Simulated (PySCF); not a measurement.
# C8H9N at 3 levels of theory: results, times and hardware

C8H9N (SMILES C=C1CC1n1cccc1) has 18 atoms, and is taken here as neutral and with spin multiplicity 1. An NMR calculation at the PBE0/pcSseg-1 level (198 basis functions) finished in 60 s in PySCF, on 1 thread of an Arm Neoverse N1. Every run below took under five minutes.

Neighbour distances: C–N 1.36 to 1.42 Å, C–C 1.31 to 1.52 Å, C–H 1.07 to 1.09 Å. NMR calculations, computed with PySCF 2.14.0 (with in-house routines). Settings: density fitting. Hardware for each run: 1 thread of an Arm Neoverse N1.
- BHandHLYP (ANO-RCC-VDZP, 171 functions): 77 s; mean C shielding 97.3 ppm, mean H shielding 26.81 ppm, HOMO–LUMO gap 7.41 eV
- PBE0 (pcSseg-1, 198 functions; also field gradients and fields on a grid): 60 s; mean C shielding 89.7 ppm, mean H shielding 26.65 ppm, HOMO–LUMO gap 5.72 eV
- X3LYP (pcSseg-1, 198 functions; continuum solvent, acetonitrile): 46 s; mean C shielding 84.5 ppm, mean H shielding 26.63 ppm, HOMO–LUMO gap 5.80 eV

No ratio to BHandHLYP/ANO-RCC-VDZP is drawn for PBE0/pcSseg-1 or X3LYP/pcSseg-1, since the runs differ in settings.

Each time is the wall time of a single run on a host shared with other jobs, which makes it rough. The results hold for the settings shown, and need not be converged.
